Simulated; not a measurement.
# CH6GaSi2: results and run times by method

CH6GaSi2 has 10 atoms, and is taken here with a charge of +1 and with spin multiplicity 1. A run at the CCSD(T)/def2-SVP level (112 basis functions) needed 33 s, on 2 threads of an AMD EPYC (Zen 3). Every run below took under a minute.

Neighbour distances include: Ga–C 2.32 Å, Si–Si 2.35 Å, Si–C 1.76 Å, Si–H 1.49 Å. Single points, computed with an electronic-structure code. Each run used 2 threads of an AMD EPYC (Zen 3).
- PBE0 (def2-TZVPD, 231 functions; also forces): 29 s; energy −2544.75741 hartree, HOMO–LUMO gap 4.33 eV
- MP2 (def2-TZVPP, 247 functions; 20 frozen orbitals): 28 s; energy −2542.85269 hartree, correlation energy −0.59577 hartree
- CCSD(T) (def2-SVP, 112 functions; 20 frozen orbitals): 33 s; energy −2542.33805 hartree, correlation energy −0.58120 hartree

No ratio to PBE0/def2-TZVPD is drawn for MP2/def2-TZVPP or CCSD(T)/def2-SVP, since the runs differ in settings.

Another geometry was used too. Neighbour distances include: Ga–C 2.38 Å, Si–Si 2.34 Å, Si–C 1.83 Å, Si–H 1.46 to 1.47 Å. Single point, computed with an electronic-structure code. Settings: def2-SVP (112 functions); no search from other starts. r²SCAN-D4 took 6.0 s on 2 threads of an AMD EPYC (Zen 3). Result: energy −2544.71478 hartree.

The CCSD(T)/def2-SVP run was launched with `dft run input.yaml --threads 2 --pin off --max-ram 4350MiB --events-out events.jsonl --progress --plain --runs-dir runs`.

Each time is the wall time of a single run on a host shared with other jobs, which makes it rough. The times of the program are those of a development build of December 2026. Unless noted, its times include a search for a lower state from other starts. The results hold for the settings shown, and need not be converged.
